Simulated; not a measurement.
# The cost of calculations on GaGeSiHO

GaGeSiHO (SMILES [O]1[Si]2=[GeH][Ga]12) has 5 atoms, and is taken here as neutral and with spin multiplicity 3, which need not be its ground state. A run at the PBE0/def2-TZVPD level (200 basis functions) took 15 s, on 1 thread of an Intel Xeon 6975P-C (Granite Rapids). Every run below took under a minute.

Neighbour distances include: Ga–Ge 2.78 Å, Ge–Si 2.37 Å, Ga–Si 2.64 Å, Ga–O 1.97 Å. Single point, run with an electronic-structure code. Settings: def2-TZVPD (200 functions); unrestricted. PBE0 took 15 s on 1 thread of an Intel Xeon 6975P-C (Granite Rapids). Result: energy −4366.50321 hartree.

Another geometry was used too. Neighbour distances include: Ga–Ge 2.69 Å, Ge–Si 2.37 Å, Ga–Si 2.59 Å, Ga–O 1.92 Å. Single point, run with an electronic-structure code. Settings: def2-SVP (101 functions); unrestricted; no search from other starts. r²SCAN-D4 took 3.6 s on 1 thread of an Intel Xeon 6975P-C (Granite Rapids). Result: energy −4366.43637 hartree.

The PBE0/def2-TZVPD run was launched with `dft run input.yaml --threads 1 --pin off --max-ram 2610MiB --events-out events.jsonl --progress --plain --runs-dir runs`.

Times are wall-clock times, each measured once on a shared host, where other jobs can slow it. The program was a development build of December 2026, and later builds may differ in speed. Unless noted, its times include a search for a lower state from other starts. The results hold for the settings shown, and need not be converged.
